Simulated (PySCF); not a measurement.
# The cost of calculations on C3H9GeN

C3H9GeN (SMILES [NH2][GeH]1[CH2]C[CH2]1) has 14 atoms, and is taken here as neutral and with spin multiplicity 1. An NMR calculation at the PBE0/pcSseg-1 level (154 basis functions) finished in 58 s in PySCF, on 1 thread of an Intel Xeon at 2.5 GHz.

Neighbour distances include: Ge–N 1.82 Å, Ge–C 2.00 to 2.02 Å, C–C 1.54 Å, Ge–H 1.52 Å. NMR calculations with field gradients, computed with PySCF 2.14.0 (with in-house routines). Settings: pcSseg-1 (154 functions); density fitting.

| Method | Mean C shielding (ppm) | Mean H shielding (ppm) | HOMO–LUMO gap (eV) | Wall time | Hardware | Notes |
| --- | --- | --- | --- | --- | --- | --- |
| KT3 | 153.6 | 29.54 | 5.70 | 15 s | 1 thread, Arm Neoverse V1 | continuum solvent, chloroform |
| PBE0 | 157.9 | 29.66 | 7.76 | 58 s | 1 thread, Intel Xeon at 2.5 GHz |  |

No cost ratio is given, since the runs differ in hardware and settings.

Times are wall-clock times, each measured once on a host shared with other jobs, which makes it rough. The results hold for the settings shown, and need not be converged.
